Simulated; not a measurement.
# The cost of calculations on Ca31MgO32

The system is a supercell of composition Ca31MgO32 with a charge of +1 per cell. A run at the HSE06 level (64 atoms, 1×1×1 shifted k mesh) took 67 s, on one NVIDIA GB300 GPU and 8 threads of an Arm Neoverse V2. Every run below took under five minutes.

Cell: 64 atoms, edges of 9.535 Å, angles of 90°, 13.55 Å³ per atom. Single point with forces, populations and analysis of states, run with an electronic-structure code. Settings: plane waves to 420 eV with PAW; a 1×1×1 shifted k mesh; spin-polarised; symmetry off. HSE06 took 67 s on one NVIDIA GB300 GPU and 8 threads of an Arm Neoverse V2. Result: gap 0.32 eV, largest force 0.105 eV/Å, net moment 1.00 μB.

At one k point in this cell, the results of HSE06 may be off.

Starting cell: 64 atoms, edges of 9.535 Å, angles of 90°, 13.55 Å³ per atom. Its atoms' positions may differ from those above. Relaxation of the atoms, computed with an electronic-structure code. Further output: populations. Settings: plane waves to 420 eV with PAW; a 1×1×1 shifted k mesh; spin-polarised; symmetry off. PBEsol took 6.0 s on one NVIDIA GB300 GPU and 8 threads of an Arm Neoverse V2. Result: no gap, net moment 0.98 μB.

The HSE06 run was launched with `dft run in.yaml --threads 8 --pin off --max-ram 118750MiB --runs-dir r --events-out ev --progress --plain --backend cuda --devices 0,`.

Each time is the wall time of a single run on a shared host, where other jobs can slow it. Other jobs may have used the GPU too. The times of the program are those of a development build of December 2026. With spin, its times can include a search for a lower state. Gaps lie between the cell's highest filled and lowest empty level on the k mesh. The 1×1×1 mesh is coarse, and a denser one would cost more. The results hold for the settings shown, and need not be converged.
